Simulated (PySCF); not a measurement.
# How long does PBE0 take for C6H13PS?

C6H13PS (SMILES CSCPC1CCC1) has 21 atoms, and is taken here as neutral and with spin multiplicity 1. An NMR calculation at the PBE0/pcSseg-1 level (215 basis functions) finished in 40 s in PySCF, on 1 thread of an Arm Neoverse V2. Every run below took under a minute.

Neighbour distances include: C–S 1.80 to 1.81 Å, C–P 1.85 to 1.87 Å, C–C 1.54 to 1.55 Å, P–H 1.43 Å. NMR calculations, run with PySCF 2.14.0 (with in-house routines). Settings: pcSseg-1 (215 functions); density fitting. Each run used 1 thread of an Arm Neoverse V2.
- PBE0 (continuum solvent, water): 40 s; mean C shielding 158.3 ppm, mean H shielding 28.99 ppm, HOMO–LUMO gap 7.10 eV
- ωB97X-D: 47 s; mean C shielding 158.8 ppm, mean H shielding 29.29 ppm, HOMO–LUMO gap 10.56 eV

No cost ratio is given, since the runs differ in settings.

Times are wall-clock times, each measured once on a host shared with other jobs, which makes it rough. Results belong to these settings; their convergence is not shown here.
